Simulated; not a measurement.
# Timings for C5H12NO: HF and r²SCAN

C5H12NO (SMILES COC=C(C)C[NH3+]) has 19 atoms, and is taken here with a charge of +1 and with spin multiplicity 1. A run at the r²SCAN-D4/def2-SVP level (158 basis functions) finished in 1.9 s, on 4 threads of an Arm Neoverse V2. Every run below took under ten seconds.

Neighbour distances include: C–O 1.37 to 1.42 Å, C–N 1.49 Å, C–C 1.33 to 1.51 Å, N–H 1.02 to 1.05 Å. Single points, computed with an electronic-structure code. Hardware for each run: 4 threads of an Arm Neoverse V2.

| Method | Basis | Energy (hartree) | Wall time | Notes |
| --- | --- | --- | --- | --- |
| r²SCAN-D4 | def2-SVP (158 functions) | −327.03700 | 1.9 s | no search from other starts |
| HF | STO-3G (47 functions) | −321.43009 | 0.18 s |  |

No cost ratio is given, since the runs differ in settings.

The r²SCAN-D4/def2-SVP run was launched with `dft run input.yaml --threads 4 --pin off --max-ram 7830MiB --events-out events.jsonl --progress --plain --runs-dir runs`.

Each time is the wall time of a single run on a host shared with other jobs, which makes it rough. The times of the program are those of a development build of December 2026. Unless noted, its times include a search for a lower state from other starts. Results belong to these settings; their convergence is not shown here.
